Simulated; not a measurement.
# What r²SCAN and CCSD(T) cost for C3H5B2NO

C3H5B2NO (SMILES Bc1ncoc1B) has 12 atoms, and is taken here as neutral and with spin multiplicity 1. A run at the CCSD(T)/def2-SVP level (123 basis functions) needed 37 s, on 2 threads of an Intel Xeon at 2.5 GHz (Skylake/Cascade Lake). Every run below took under a minute.

Neighbour distances include: C–O 1.34 to 1.38 Å, C–N 1.30 to 1.39 Å, C–C 1.40 Å, B–C 1.53 to 1.55 Å. Single points, run with an electronic-structure code. Hardware for each run: 2 threads of an Intel Xeon at 2.5 GHz (Skylake/Cascade Lake).

| Method | Basis | Energy (hartree) | Correlation energy (hartree) | Wall time | Notes |
| --- | --- | --- | --- | --- | --- |
| MP2 | def2-TZVPP (287 functions) | −296.34842 | −1.08567 | 27 s | 7 frozen orbitals |
| CCSD(T) | def2-SVP (123 functions) | −295.89040 | −0.96486 | 37 s | 7 frozen orbitals |

No cost ratio is given, since the runs differ in settings.

Another geometry was used too. Neighbour distances include: C–O 1.33 to 1.36 Å, C–N 1.29 to 1.38 Å, C–C 1.40 Å, B–C 1.53 to 1.54 Å. Single point, run with an electronic-structure code. Settings: def2-SVP (123 functions); no search from other starts. r²SCAN-D4 took 5.1 s on 2 threads of an Intel Xeon at 2.5 GHz (Skylake/Cascade Lake). Result: energy −296.55389 hartree, HOMO–LUMO gap 3.49 eV.

The CCSD(T)/def2-SVP run was launched with `dft run input.yaml --threads 2 --pin off --max-ram 5220MiB --events-out events.jsonl --progress --plain --runs-dir runs`.

Each time is the wall time of a single run on a host shared with other jobs, which makes it rough. The times of the program are those of a development build of December 2026. Unless noted, its times include a search for a lower state from other starts. The results hold for the settings shown, and need not be converged.
